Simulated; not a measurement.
The cost of calculations on C3H6GeO3

C3H6GeO3 (SMILES CC(=O)O[C](=O)[GeH3]) has 13 atoms, and is taken here as neutral and with spin multiplicity 1. A run at the CCSD(T)/def2-SVP level (146 basis functions) needed 54 s, on 4 threads of an Arm Neoverse V1. Every run below took under a minute.

Neighbour distances include: Ge–C 1.99 Å, C–O 1.19 to 1.39 Å, C–C 1.50 Å, Ge–H 1.53 to 1.54 Å. Single points, run with an electronic-structure code. Hardware for each run: 4 threads of an Arm Neoverse V1.

Method   Basis                       Energy (hartree)  Correlation energy (hartree)  Wall time  Notes
MP2      def2-TZVPP (318 functions)  −2418.62369       −1.42762                      11 s       15 frozen orbitals
CCSD(T)  def2-SVP (146 functions)    −2417.76921       −1.24219                      54 s       15 frozen orbitals

No cost ratio is given, since the runs differ in settings.

Another geometry was used too. Neighbour distances include: Ge–C 1.98 Å, C–O 1.19 to 1.39 Å, C–C 1.50 Å, Ge–H 1.49 Å. Single point, computed with an electronic-structure code. Settings: def2-SVP (146 functions); no search from other starts. r²SCAN-D4 took 2.4 s on 4 threads of an Arm Neoverse V1. Result: energy −2419.89945 hartree.

The CCSD(T)/def2-SVP run was launched with:
    dft run input.yaml --threads 4 --pin off --max-ram 7830MiB --events-out events.jsonl --progress --plain --runs-dir runs

Times are wall-clock times, each measured once on a host shared with other jobs, which makes it rough. The program was a development build of December 2026, and later builds may differ in speed. Unless noted, its times include a search for a lower state from other starts. The results hold for the settings shown, and need not be converged.
